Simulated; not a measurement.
# What PBE and B3LYP cost for AlN2H7SO

AlN2H7SO has 12 atoms, and is taken here as neutral and with spin multiplicity 1. A geometry optimisation at the B3LYP-D4/def2-SVP level (113 basis functions) needed 30 s, on 4 threads of an Arm Neoverse V1.

Neighbour distances at the start include: Al–S 2.25 Å, Al–N 1.77 to 1.79 Å, S–H 1.35 Å, O–H 0.97 to 0.99 Å. No bond of normal length joins AlN2H5S and H2O, which come within 2.37 Å. Geometry optimisation, computed with an electronic-structure code. Settings: def2-SVP (113 functions). B3LYP-D4 took 30 s on 4 threads of an Arm Neoverse V1. Result: energy −829.41278 hartree, dipole 2.09 D.

Neighbour distances at the start include: Al–S 2.25 Å, Al–N 1.78 Å, S–H 1.36 Å, O–H 0.98 Å. No bond of normal length joins AlN2H5S and H2O, which come within 2.66 Å. Geometry optimisation, run with an electronic-structure code. Settings: def2-SVP (113 functions). PBE took 98 s on 2 threads of an Intel Xeon Platinum 8375C (Ice Lake). Result: energy −828.85906 hartree, dipole 3.53 D.

The B3LYP-D4 run was launched with `dft run input.yaml --threads 4 --pin off --max-ram 5120MiB --backend cpu --events-out ev --progress --plain --runs-dir out`.

Each time is the wall time of a single run on a host shared with other jobs, which makes it rough. The program was a development build of December 2026, and later builds may differ in speed. Unless noted, its times include a search for a lower state from other starts. Results belong to these settings; their convergence is not shown here.
